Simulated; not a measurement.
# Timings for ZnInH3: PBE, CCSD(T) and more

ZnInH3 (SMILES [ZnH][InH2]) has 5 atoms, and is taken here as neutral and with spin multiplicity 1. A run at the CCSD(T)/def2-TZVPP level (156 basis functions) took 21 s, on 2 threads of an Intel Xeon Platinum 8488C (Sapphire Rapids). Every run below took under a minute.

Neighbour distances: Zn–In 2.60 Å, In–H 1.74 Å, Zn–H 1.57 Å. Single points, run with an electronic-structure code. Settings: def2-TZVPP (156 functions); core potential. Hardware for each run: 2 threads of an Intel Xeon Platinum 8488C (Sapphire Rapids).

| Method | Energy (hartree) | Correlation energy (hartree) | HOMO–LUMO gap (eV) | Wall time | Notes |
| --- | --- | --- | --- | --- | --- |
| PBE-D4 | −1971.02550 | – | – | 1.1 s |  |
| r²SCAN-D4 | −1971.34994 | – | – | 2.0 s |  |
| B3LYP-D4 | −1971.42780 | – | – | 1.6 s |  |
| PBE0-D4 | −1971.04536 | – | 4.22 | 1.5 s |  |
| ωB97M-V | −1971.13452 | – | – | 4.3 s |  |
| CCSD(T) | −1969.51742 | −0.79386 | – | 21 s | 13 frozen orbitals |

With matching settings and hardware, r²SCAN-D4 took about 1.8 times as long as PBE-D4, ωB97M-V about 3.9 times and CCSD(T) about 19 times.

The CCSD(T) run was launched with `dft run in.yaml --threads 2 --pin off --events-out ev --progress --plain --max-ram 4352MiB`.

Times are wall-clock times, each measured once on a host shared with other jobs, which makes it rough. The times of the program are those of a development build of December 2026. Unless noted, its times include a search for a lower state from other starts. Results belong to these settings; their convergence is not shown here.
